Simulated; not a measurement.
# The cost of calculations on SiPO

SiPO has 3 atoms, and is taken here as neutral and with spin multiplicity 6, which need not be its ground state. A run at the CCSD(T)/def2-QZVPP level (197 basis functions) took 39 s, on 4 threads of an Intel Xeon 6975P-C (Granite Rapids).

Neighbour distances: Si–P 2.27 Å, P–O 1.48 Å. Single points, run with an electronic-structure code. Settings: unrestricted.

| Method | Basis | Energy (hartree) | Correlation energy (hartree) | Wall time | Hardware | Notes |
| --- | --- | --- | --- | --- | --- | --- |
| LDA | cc-pVDZ (50 functions) | −702.85899 | – | 2.1 s | 1 thread, Arm Neoverse V1 |  |
| PBE | cc-pVDZ (50 functions) | −705.44417 | – | 3.9 s | 1 thread, Arm Neoverse V1 |  |
| r²SCAN | cc-pVDZ (50 functions) | −705.74430 | – | 4.2 s | 1 thread, Arm Neoverse V1 |  |
| HF | cc-pVDZ (50 functions) | −704.34969 | – | 2.3 s | 1 thread, Arm Neoverse V1 |  |
| B3LYP | cc-pVDZ (50 functions) | −705.84234 | – | 2.9 s | 1 thread, Arm Neoverse V1 |  |
| PBE0 | cc-pVDZ (50 functions) | −705.49258 | – | 2.9 s | 1 thread, Arm Neoverse V1 |  |
| ωB97M-V | cc-pVDZ (50 functions) | −705.74546 | – | 12 s | 1 thread, Arm Neoverse V1 |  |
| B2PLYP | cc-pVDZ (50 functions) | −705.49516 | – | 4.6 s | 1 thread, Arm Neoverse V1 | 11 frozen orbitals |
| MP2 | cc-pVDZ (50 functions) | −705.97454 | −0.30471 | 0.60 s | 1 thread, Arm Neoverse V1 | no frozen orbitals; no search from other starts; scalar-relativistic |
| RPA@PBE | cc-pVDZ (50 functions) | −704.83341 | −0.52674 | 6.5 s | 1 thread, Arm Neoverse V1 | 11 frozen orbitals |
| CCSD(T) | cc-pVDZ (50 functions) | −704.68784 | −0.33814 | 8.5 s | 1 thread, Arm Neoverse V1 | 11 frozen orbitals |
| CCSD(T) | def2-TZVPP (115 functions) | −704.84326 | −0.43163 | 18 s | 1 × NVIDIA H100 + 2 threads, AMD EPYC 7R13 (Zen 3) | 11 frozen orbitals |
| CCSD(T) | def2-QZVPP (197 functions) | −704.89725 | −0.46277 | 39 s | 4 threads, Intel Xeon 6975P-C (Granite Rapids) | 11 frozen orbitals |
| CCSDT(Q) | cc-pVDZ (50 functions) | −704.69138 | −0.34168 | 59 s | 1 thread, Arm Neoverse V1 | 11 frozen orbitals |
| CCSDTQ | STO-3G (23 functions) | −696.20236 | −0.07931 | 23 s | 1 thread, Arm Neoverse V1 | 11 frozen orbitals; density fitting |

No ratio to PBE/cc-pVDZ is drawn for the higher levels, because of different hardware or settings or searches for a lower state. CCSDT(Q)/cc-pVDZ lies 3.54 millihartree below CCSD(T)/cc-pVDZ. The T1 diagnostic reaches 0.056, so coupled cluster is less dependable here than usual.

The CCSD(T)/def2-QZVPP run was launched with `dft run in.yaml --threads 4 --pin off --events-out ev --progress --plain --max-ram 9574MiB`.

Times are wall-clock times, each measured once on a shared host, where other jobs can slow it. Other jobs may have used the GPU too. The program was a development build of December 2026, and later builds may differ in speed. Unless noted, its times include a search for a lower state from other starts. The results hold for the settings shown, and need not be converged.
